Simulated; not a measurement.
# Timings for C4H7FOSi: HF and r²SCAN

C4H7FOSi (SMILES FC1=CO[SiH2]CC1) has 14 atoms, and is taken here as neutral and with spin multiplicity 1. A run at the r²SCAN-D4/def2-SVP level (137 basis functions) needed 2.4 s, on 2 threads of an Intel Xeon at 2.7 GHz. Every run below took under ten seconds.

Neighbour distances include: Si–O 1.64 Å, Si–C 1.90 Å, C–F 1.36 Å, C–O 1.35 Å. Single points, run with an electronic-structure code. Each run used 2 threads of an Intel Xeon at 2.7 GHz.

| Method | Basis | Energy (hartree) | Wall time | Notes |
| --- | --- | --- | --- | --- |
| r²SCAN-D4 | def2-SVP (137 functions) | −620.66214 | 2.4 s | no search from other starts |
| HF | STO-3G (46 functions) | −611.19969 | 0.41 s |  |

No ratio is drawn from the two times, since the runs differ in settings.

The r²SCAN-D4/def2-SVP run was launched with `dft run input.yaml --threads 2 --pin off --max-ram 5220MiB --events-out events.jsonl --progress --plain --runs-dir runs`.

Times are wall-clock times, each measured once on a host shared with other jobs, which makes it rough. The times of the program are those of a development build of December 2026. Unless noted, its times include a search for a lower state from other starts. The results hold for the settings shown, and need not be converged.
